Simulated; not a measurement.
How long does CCSD(T) take for SiPNH8O?

SiPNH8O has 12 atoms, and is taken here as neutral and with spin multiplicity 1. A run at the CCSD(T)/def2-TZVPP level (258 basis functions) took 2.6 min, on 4 threads of an Arm Neoverse V1. Every run below took under five minutes.

Neighbour distances include: Si–P 2.24 Å, Si–N 1.72 Å, P–H 1.42 Å, Si–H 1.49 to 1.50 Å. No bond of normal length joins SiPNH6 and H2O, which come within 2.22 Å. The geometry need not be a minimum. Single points, run with an electronic-structure code. Each run used 4 threads of an Arm Neoverse V1.

Method     Basis                       Energy (hartree)  Correlation energy (hartree)  HOMO–LUMO gap (eV)  Wall time  Notes
BLYP-D4    def2-TZVPP (258 functions)  −765.71083        –                             –                   2.8 s
PBE-D4     def2-TZVPP (258 functions)  −765.28359        –                             –                   2.1 s
B97M-V     def2-TZVPP (258 functions)  −765.54984        –                             –                   9.5 s
r²SCAN-D4  def2-TZVPP (258 functions)  −765.62121        –                             –                   4.9 s
HF         STO-3G (36 functions)       −754.71708        –                             –                   0.10 s
B3LYP-D4   def2-TZVPP (258 functions)  −765.80698        –                             –                   3.4 s
PBE0-D4    def2-TZVPP (258 functions)  −765.34955        –                             7.44                4.0 s
ωB97M-V    def2-TZVPP (258 functions)  −765.63672        –                             –                   10 s
B2PLYP     def2-TZVPP (258 functions)  −765.39977        –                             –                   7.0 s      12 frozen orbitals
MP2        def2-QZVPP (494 functions)  −764.60614        −0.82737                      –                   38 s       12 frozen orbitals
RPA@PBE    def2-TZVPP (258 functions)  −765.00224        −1.30186                      –                   8.0 s      12 frozen orbitals
CCSD(T)    def2-TZVPP (258 functions)  −764.60294        −0.85007                      –                   2.6 min    12 frozen orbitals

At the same numerical settings on the same kind of machine, B2PLYP/def2-TZVPP took about 3.4 times as long as PBE-D4/def2-TZVPP, RPA@PBE/def2-TZVPP about 3.9 times and CCSD(T)/def2-TZVPP about 76 times. No ratio to PBE-D4/def2-TZVPP is drawn for MP2/def2-QZVPP, since the runs differ in settings.

The CCSD(T)/def2-TZVPP run was launched with:
    dft run in.yaml --threads 4 --pin off --events-out ev --progress --plain --max-ram 9574MiB

Times are wall-clock times, each measured once on a host shared with other jobs, which makes it rough. The times of the program are those of a development build of December 2026. Unless noted, its times include a search for a lower state from other starts. Results belong to these settings; their convergence is not shown here.
